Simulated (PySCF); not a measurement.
Timings for C4H12GeN2: CAM-B3LYP and PBE0

C4H12GeN2 (SMILES CN=[CH][GeH2][N](C)C) has 19 atoms, and is taken here as neutral and with spin multiplicity 1. An NMR calculation at the PBE0/pcSseg-1 level (203 basis functions) needed 33 s in PySCF, on 1 thread of an Arm Neoverse V1. Every run below took under five minutes.

Neighbour distances include: Ge–N 1.84 Å, Ge–C 1.98 Å, C–N 1.27 to 1.44 Å, Ge–H 1.54 to 1.55 Å. TDDFT calculation with polarisability, computed with PySCF 2.14.0 (with in-house routines). Settings: def2-SVPD (254 functions); density fitting; continuum solvent, chloroform. CAM-B3LYP (6 singlets) took 62 s on 1 thread of an Arm Neoverse V1. Result: lowest singlet excitation 4.26 eV, HOMO–LUMO gap 7.86 eV.

The geometry is the same as above. NMR calculation, run with PySCF 2.14.0 (with in-house routines). Settings: pcSseg-1 (203 functions); density fitting; continuum solvent, dimethylsulfoxide. PBE0 took 33 s on 1 thread of an Arm Neoverse V1. Result: mean C shielding 104.6 ppm, mean H shielding 27.51 ppm, HOMO–LUMO gap 5.35 eV.

Each time is the wall time of a single run on a host shared with other jobs, which makes it rough. Results belong to these settings; their convergence is not shown here.
